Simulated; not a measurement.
# The cost of calculations on Sn19Ge5O48

The system is a periodic cell of composition Sn19Ge5O48. A run at the HSE06 level (72 atoms, 1×1×1 k mesh) took 30 s, on one NVIDIA H100 GPU and 11 threads of an AMD EPYC 7R13 (Zen 3). Every run below took under a minute.

Cell: 72 atoms, space group P1, edges of 9.403, 9.391 and 9.444 Å, angles of 90°, 11.58 Å³ per atom. Single points with forces, populations and analysis of states, run with an electronic-structure code. Settings: a 1×1×1 k mesh; no spin polarisation. Each one ran with one NVIDIA H100 GPU and 11 threads of an AMD EPYC 7R13 (Zen 3).
- PBE (plane waves to 420 eV with PAW): 4.7 s; gap 0.97 eV, largest force 0.085 eV/Å
- r²SCAN (plane waves to 500 eV with PAW): 9.9 s; gap 1.63 eV, largest force 0.092 eV/Å
- HSE06 (plane waves to 420 eV with PAW): 30 s; gap 2.76 eV, largest force 0.122 eV/Å

No ratio to PBE is drawn for r²SCAN or HSE06, because of different settings or a GPU on a shared host. The gap is 1.79 eV wider with HSE06 than with PBE.

The HSE06 run was launched with `dft run in.yaml --threads 11 --pin off --max-ram 161500MiB --runs-dir r --events-out ev --progress --plain --backend cuda --devices 0, --max-vram 75GiB`.

Each time is the wall time of a single run on a host shared with other jobs, which makes it rough. Other jobs may have used the GPU too. The program was a development build of December 2026, and later builds may differ in speed. Gaps are read on the k mesh, which can miss the band edges. Results belong to these settings; their convergence is not shown here.
